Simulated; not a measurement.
# Si5H8O14 at 3 levels of theory: results, times and hardware

Si5H8O14 has 27 atoms, and is taken here with a charge of −1 and with spin multiplicity 2. A run at the PBE0-D4/def2-TZVP level (667 basis functions) finished in 11 s, on one NVIDIA H100 GPU and 2 threads of an AMD EPYC 7R13 (Zen 3). Every run below took under a minute.

Neighbour distances: Si–Si 2.40 to 2.41 Å, Si–O 1.63 to 1.75 Å, O–H 0.97 to 1.00 Å. No bond of normal length joins Si4H4O10 and SiH4O4, which come within 1.75 Å. Single points, computed with an electronic-structure code. Settings: def2-TZVP (667 functions); unrestricted; no search from other starts; density fitting. Hardware for each run: one NVIDIA H100 GPU and 2 threads of an AMD EPYC 7R13 (Zen 3).

| Method | Energy (hartree) | Wall time | Notes |
| --- | --- | --- | --- |
| PBE-D4 | −2505.15607 | 8.5 s | started from an earlier run |
| PBE0-D4 | −2505.25194 | 11 s |  |
| r²SCAN0-D4 | −2506.15722 | 9.5 s | started from an earlier run |

No ratio to PBE-D4 is drawn for PBE0-D4 or r²SCAN0-D4, because of different settings or a start from an earlier run. The highest filled level lies above zero in at least one run, where the extra charge is then held only by the finite basis.

The PBE0-D4 run was launched with `dft run in.yaml --threads 2 --pin off --events-out ev --progress --plain --max-ram 32768MiB --backend cuda --devices 0, --max-vram 18GiB`.

Times are wall-clock times, each measured once on a host shared with other jobs, which makes it rough. Other jobs may have used the GPU too. The times of the program are those of a development build of December 2026. Results belong to these settings; their convergence is not shown here.
